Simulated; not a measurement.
# SbH3O: results and run times by method

SbH3O (SMILES [OH][SbH2]) has 5 atoms, and is taken here as neutral and with spin multiplicity 1. A run at the CCSD(T)/def2-TZVPP level (123 basis functions) finished in 12 s, on 2 threads of an Arm Neoverse V1. Every run below took under a minute.

Neighbour distances: Sb–O 1.97 Å, Sb–H 1.71 Å, O–H 0.96 Å. Single points, computed with an electronic-structure code. Settings: core potential. Each one ran with 2 threads of an Arm Neoverse V1.

| Method | Basis | Energy (hartree) | Correlation energy (hartree) | HOMO–LUMO gap (eV) | Dipole (D) | Wall time | Notes |
| --- | --- | --- | --- | --- | --- | --- | --- |
| LDA | def2-TZVPP (123 functions) | −316.37585 | – | 4.28 | – | 0.60 s |  |
| BLYP-D4 | def2-TZVPP (123 functions) | −317.25036 | – | 4.32 | – | 1.0 s |  |
| B97M-V | def2-TZVPP (123 functions) | −317.28481 | – | 4.76 | – | 4.3 s |  |
| r²SCAN-D4 | def2-TZVPP (123 functions) | −317.36281 | – | 4.90 | 1.80 | 2.4 s | also forces |
| HSE06-D4 | def2-TZVPP (123 functions) | −317.22504 | – | 5.48 | – | 1.3 s |  |
| LC-ωPBE | def2-TZVPP (123 functions) | −317.29697 | – | 10.85 | – | 1.2 s |  |
| PBE0-D4 | def2-TZVPP (123 functions) | −317.23069 | – | 6.24 | – | 1.1 s |  |
| B2PLYP | def2-TZVPP (123 functions) | −317.04674 | – | – | – | 2.3 s | 5 frozen orbitals |
| MP2 | def2-QZVPP (229 functions) | −316.76325 | −0.86304 | – | – | 4.6 s | 5 frozen orbitals |
| RPA@PBE | def2-TZVPP (123 functions) | −316.75540 | −0.89634 | – | – | 2.4 s | 5 frozen orbitals |
| CCSD(T) | def2-TZVPP (123 functions) | −316.52047 | −0.62724 | – | – | 12 s | 5 frozen orbitals |

With matching settings and hardware, B2PLYP/def2-TZVPP took about 2.3 times as long as BLYP-D4/def2-TZVPP, RPA@PBE/def2-TZVPP about 2.4 times and CCSD(T)/def2-TZVPP about 12 times. No ratio to BLYP-D4/def2-TZVPP is drawn for r²SCAN-D4/def2-TZVPP or MP2/def2-QZVPP, since the runs differ in settings.

The CCSD(T)/def2-TZVPP run was launched with `dft run in.yaml --threads 2 --pin off --events-out ev --progress --plain --max-ram 4352MiB`.

Times are wall-clock times, each measured once on a host shared with other jobs, which makes it rough. The times of the program are those of a development build of December 2026. Unless noted, its times include a search for a lower state from other starts. Results belong to these settings; their convergence is not shown here.
